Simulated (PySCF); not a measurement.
How long does PBE0 take for C7H9FO?

C7H9FO (SMILES C=C1CC(C(C)=O)C1F) has 18 atoms, and is taken here as neutral and with spin multiplicity 1. An NMR calculation at the PBE0/pcSseg-1 level (198 basis functions) finished in 25 s in PySCF, on 1 thread of an Arm Neoverse V2. Every run below took under five minutes.

Neighbour distances: C–F 1.37 Å, C–O 1.20 Å, C–C 1.32 to 1.55 Å, C–H 1.08 to 1.10 Å. NMR calculations, computed with PySCF 2.14.0 (with in-house routines). Settings: pcSseg-1 (198 functions); density fitting. Each run used 1 thread of an Arm Neoverse V2.

Method  Mean C shielding (ppm)  Mean H shielding (ppm)  HOMO–LUMO gap (eV)  Wall time  Notes
B97-D   85.8                    28.16                   4.22                37 s
revPBE  85.9                    28.06                   4.12                67 s       also field gradients, a triplet excitation and fields on a grid
PBE0    89.1                    28.02                   6.77                25 s       also field gradients

No ratio to B97-D is drawn for PBE0, since the runs differ in settings.

Times are wall-clock times, each measured once on a shared host, where other jobs can slow it. Results belong to these settings; their convergence is not shown here.
